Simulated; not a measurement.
# LiAlBNH4 at 6 levels of theory: results, times and hardware

LiAlBNH4 has 8 atoms, and is taken here as neutral and with spin multiplicity 1. A run at the CCSD(T)/def2-TZVPP level (179 basis functions) took 22 s, on 2 threads of an Arm Neoverse V2. Every run below took under a minute.

Neighbour distances include: Al–N 1.78 Å, Li–Al 2.21 Å, B–N 1.25 Å, Al–H 1.66 Å. Single points, run with an electronic-structure code. Settings: def2-TZVPP (179 functions). Each one ran with 2 threads of an Arm Neoverse V2.

| Method | Energy (hartree) | Correlation energy (hartree) | HOMO–LUMO gap (eV) | Wall time | Notes |
| --- | --- | --- | --- | --- | --- |
| PBE-D4 | −331.77396 | – | – | 1.6 s |  |
| r²SCAN-D4 | −331.96944 | – | – | 2.8 s |  |
| B3LYP-D4 | −332.10311 | – | – | 2.2 s |  |
| PBE0-D4 | −331.81144 | – | 6.38 | 2.0 s |  |
| ωB97M-V | −331.98678 | – | – | 7.5 s |  |
| CCSD(T) | −331.42045 | −0.49188 | – | 22 s | 7 frozen orbitals |

With matching settings and hardware, r²SCAN-D4 took about 1.8 times as long as PBE-D4, ωB97M-V about 4.8 times and CCSD(T) about 14 times.

The CCSD(T) run was launched with `dft run in.yaml --threads 2 --pin off --events-out ev --progress --plain --max-ram 4352MiB`.

Each time is the wall time of a single run on a shared host, where other jobs can slow it. The program was a development build of December 2026, and later builds may differ in speed. Unless noted, its times include a search for a lower state from other starts. Results belong to these settings; their convergence is not shown here.
